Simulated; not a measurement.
# BeSiH at 10 levels of theory: results, times and hardware

BeSiH has 3 atoms, and is taken here with a charge of +1 and with spin multiplicity 1. A run at the CCSD(T)/def2-QZVPP level (136 basis functions) finished in 5.5 s, on 1 thread of an Arm Neoverse V2. Every run below took under a minute.

Neighbour distances: Be–Si 2.07 Å, Si–H 1.64 Å. Single points, run with an electronic-structure code. Settings: def2-QZVPP (136 functions). Each one ran with 1 thread of an Arm Neoverse V2.

| Method | Energy (hartree) | Correlation energy (hartree) | Wall time | Notes |
| --- | --- | --- | --- | --- |
| BLYP | −304.44134 | – | 13 s | unrestricted |
| PBE | −304.25633 | – | 9.5 s | unrestricted |
| B97M-V | −304.38743 | – | 37 s | unrestricted |
| r²SCAN | −304.39534 | – | 26 s | unrestricted |
| HF | −303.78040 | – | 8.5 s | unrestricted |
| B3LYP | −304.46453 | – | 12 s | unrestricted |
| PBE0 | −304.28368 | – | 11 s | unrestricted |
| ωB97M-V | −304.40901 | – | 23 s | unrestricted |
| B2PLYP | −304.29655 | – | 21 s | 6 frozen orbitals; unrestricted |
| CCSD(T) | −303.93495 | −0.16189 | 5.5 s | 6 frozen orbitals |

No ratio to PBE is drawn for the higher levels, because of different settings or searches for a lower state. ⟨S²⟩ of the unrestricted determinant reaches 0.66, against 0.00 for a pure spin state.

The CCSD(T) run was launched with `dft run in.yaml --threads 1 --pin off --events-out ev --progress --plain --max-ram 2393MiB`.

Each time is the wall time of a single run on a shared host, where other jobs can slow it. The times of the program are those of a development build of December 2026. Unless noted, its times include a search for a lower state from other starts. Results belong to these settings; their convergence is not shown here.
